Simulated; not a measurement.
# How long does r²SCAN take for AuAg5?

The system is a crystal of composition AuAg5. A relaxation of cell and atoms at the r²SCAN level (6 atoms, 8×8×8 k mesh) needed 2.0 min, on 1 thread of an AMD EPYC 9R45 (Zen 5). Every run below took under five minutes.

Starting cell: 6 atoms, space group C2/m, edges of 5.031 Å, angles of 80.4°, 70.5° and 60°, 17.33 Å³ per atom. Relaxation of cell and atoms, run with an electronic-structure code. Settings: plane waves to 500 eV with PAW; an 8×8×8 k mesh; no spin polarisation. r²SCAN took 2.0 min on 1 thread of an AMD EPYC 9R45 (Zen 5). Result: relaxed volume 17.30 Å³/atom, no gap.

Starting cell: 6 atoms, space group C2/m, edges of 4.972 Å, angles of 80.4°, 70.5° and 60°, 16.72 Å³ per atom. Relaxation of cell and atoms, run with an electronic-structure code. Settings: plane waves to 420 eV with PAW; a 10×10×8 k mesh; no spin polarisation. PBEsol took 3.4 min on 1 thread of an Intel Xeon Platinum 8375C (Ice Lake). Result: relaxed volume 16.69 Å³/atom, no gap.

The r²SCAN run was launched with `dft run input.yaml --threads 1 --pin off --max-ram 2560MiB --backend cpu --events-out ev --progress --plain --runs-dir out`.

Each time is the wall time of a single run on a host shared with other jobs, which makes it rough. The program was a development build of December 2026, and later builds may differ in speed. Results belong to these settings; their convergence is not shown here.
